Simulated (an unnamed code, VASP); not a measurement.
# K3ScI6 at 2 levels of theory: results, times and hardware

The system is a crystal of composition K3ScI6. A relaxation of cell and atoms at the r²SCAN+rVV10 level (10 atoms, 4×4×4 k mesh) took 2.1 h in VASP, with 1 MPI rank on an AMD EPYC (Zen 5).

Starting cell: 10 atoms, space group Fm-3m, edges of 8.612 Å, angles of 60°, 45.16 Å³ per atom. Relaxation of cell and atoms, run with VASP 6.6.1. Settings: plane waves to 550 eV with PAW (I, K_sv, Sc_sv); a 4×4×4 k mesh; no spin polarisation. r²SCAN+rVV10 took 2.1 h with 1 MPI rank on an AMD EPYC (Zen 5). Result: relaxed volume 45.60 Å³/atom, gap 2.70 eV.

The time of r²SCAN+rVV10 includes a first relaxation with PBE, which took 20 min.

Another cell: 10 atoms, space group Fm-3m, edges of 8.810 Å, angles of 60°, 48.34 Å³ per atom. Single point with forces, stress, Bader charges and fields on a grid, computed with the unnamed code. Settings: plane waves to 420 eV with PAW; a 4×4×4 k mesh; no spin polarisation; PBE. Result: gap 2.34 eV, pressure 0.0 GPa.

Each step of the r²SCAN+rVV10 run was launched with `mpirun -np 1 vasp_std > vasp.out`.

Each time is the wall time of a single run on a shared host, where other jobs can slow it. The unnamed code was a development build of December 2026. Gaps are read on the k mesh, which can miss the band edges. The results hold for the settings shown, and need not be converged.
